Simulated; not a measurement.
# What PBE and CCSD(T) cost for CH5BFSi

CH5BFSi has 9 atoms, and is taken here with a charge of +1 and with spin multiplicity 1. A run at the CCSD(T)/def2-TZVPP level (205 basis functions) needed 68 s, on 2 threads of an Intel Xeon Platinum 8259CL (Cascade Lake). Every run below took under five minutes.

Neighbour distances include: Si–F 1.56 Å, Si–C 1.81 Å, B–Si 2.01 Å, C–H 1.09 to 1.10 Å. Single points, computed with an electronic-structure code. Settings: def2-TZVPP (205 functions). Each one ran with 2 threads of an Intel Xeon Platinum 8259CL (Cascade Lake).
- PBE-D4: 3.2 s; energy −454.75955 hartree
- r²SCAN-D4: 5.5 s; energy −454.99342 hartree
- B3LYP-D4: 3.9 s; energy −455.14511 hartree
- PBE0-D4: 4.2 s; energy −454.80224 hartree, HOMO–LUMO gap 6.36 eV
- ωB97M-V: 10 s; energy −455.01983 hartree
- CCSD(T) (8 frozen orbitals): 68 s; energy −454.34909 hartree, correlation energy −0.67089 hartree

On like hardware and at like settings, r²SCAN-D4 took about 1.7 times as long as PBE-D4, ωB97M-V about 3.1 times and CCSD(T) about 21 times.

The CCSD(T) run was launched with `dft run in.yaml --threads 2 --pin off --events-out ev --progress --plain --max-ram 4352MiB`.

Times are wall-clock times, each measured once on a host shared with other jobs, which makes it rough. The program was a development build of December 2026, and later builds may differ in speed. Unless noted, its times include a search for a lower state from other starts. The results hold for the settings shown, and need not be converged.
